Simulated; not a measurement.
# What HF and r²SCAN cost for CH6S2SeSi

CH6S2SeSi has 11 atoms, and is taken here as neutral and with spin multiplicity 1. A run at the r²SCAN-D4/def2-SVP level (130 basis functions) finished in 2.5 s, on 2 threads of an Arm Neoverse V2. Every run below took under ten seconds.

Neighbour distances include: Si–Se 2.34 Å, C–Se 2.00 Å, Si–C 1.90 Å, S–H 1.33 to 1.34 Å. No bond of normal length joins CH2SeSi, H2S and H2S, which come within 2.38 Å. Single points, run with an electronic-structure code. Each run used 2 threads of an Arm Neoverse V2.

| Method | Basis | Energy (hartree) | Wall time | Notes |
| --- | --- | --- | --- | --- |
| r²SCAN-D4 | def2-SVP (130 functions) | −3528.35400 | 2.5 s | no search from other starts |
| HF | STO-3G (56 functions) | −3486.33329 | 0.34 s |  |

No ratio is drawn from the two times, since the runs differ in settings.

The r²SCAN-D4/def2-SVP run was launched with `dft run input.yaml --threads 2 --pin off --max-ram 4350MiB --events-out events.jsonl --progress --plain --runs-dir runs`.

Each time is the wall time of a single run on a host shared with other jobs, which makes it rough. The program was a development build of December 2026, and later builds may differ in speed. Unless noted, its times include a search for a lower state from other starts. Results belong to these settings; their convergence is not shown here.
